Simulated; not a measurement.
The cost of calculations on C5FeO5

C5FeO5 has 11 atoms, and is taken here with a charge of −1 and with spin multiplicity 2. A run at the PBE0-D4/def2-TZVPD level (433 basis functions) finished in 1.9 min, on 4 threads of an Intel Xeon 6975P-C (Granite Rapids), building on an earlier run.

Neighbour distances: Fe–C 1.77 to 1.84 Å, C–O 1.16 to 1.21 Å, C–C 1.54 Å. Single points, run with an electronic-structure code. Settings: def2-TZVPD (433 functions); unrestricted; no search from other starts; started from an earlier run. Hardware for each run: 4 threads of an Intel Xeon 6975P-C (Granite Rapids).

Method   Energy (hartree)  Wall time
PBE-D4   −1829.98881       9.5 s
PBE0-D4  −1829.86735       1.9 min

No ratio is drawn from the two times, because of a start from an earlier run.

The PBE0-D4 run was launched with:
    dft run in.yaml --threads 4 --pin off --events-out ev --progress --plain --max-ram 8704MiB

Times are wall-clock times, each measured once on a host shared with other jobs, which makes it rough. The program was a development build of December 2026, and later builds may differ in speed. The results hold for the settings shown, and need not be converged.
